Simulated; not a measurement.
# Timings for TaAl6: PBE, PBE0 and more

TaAl6 has 7 atoms, and is taken here with a charge of +1 and with spin multiplicity 3, which need not be its ground state. A run at the PBE0-D4/def2-TZVP level (262 basis functions) finished in 35 s, on 4 threads of an Arm Neoverse V1, building on an earlier run. Every run below took under five minutes.

Neighbour distances: Ta–Al 2.52 to 2.71 Å, Al–Al 2.54 to 2.99 Å. Single points, run with an electronic-structure code. Settings: def2-TZVP (262 functions); unrestricted; no search from other starts; core potential; started from an earlier run. Each one ran with 4 threads of an Arm Neoverse V1.
- PBE-D4: 11 s; energy −1510.64848 hartree
- revPBE-D4: 14 s; energy −1511.17498 hartree
- r²SCAN-D4: 35 s; energy −1511.24999 hartree
- PBE0-D4: 35 s; energy −1510.69798 hartree
- ωB97X-V: 86 s; energy −1511.00951 hartree

No ratio to PBE-D4 is drawn for r²SCAN-D4, PBE0-D4 or ωB97X-V, because of a start from an earlier run. ⟨S²⟩ of the unrestricted determinant reaches 2.23, against 2.00 for a pure spin state.

The PBE0-D4 run was launched with `dft run in.yaml --threads 4 --pin off --events-out ev --progress --plain --max-ram 4787MiB`.

Each time is the wall time of a single run on a shared host, where other jobs can slow it. The times of the program are those of a development build of December 2026. The results hold for the settings shown, and need not be converged.
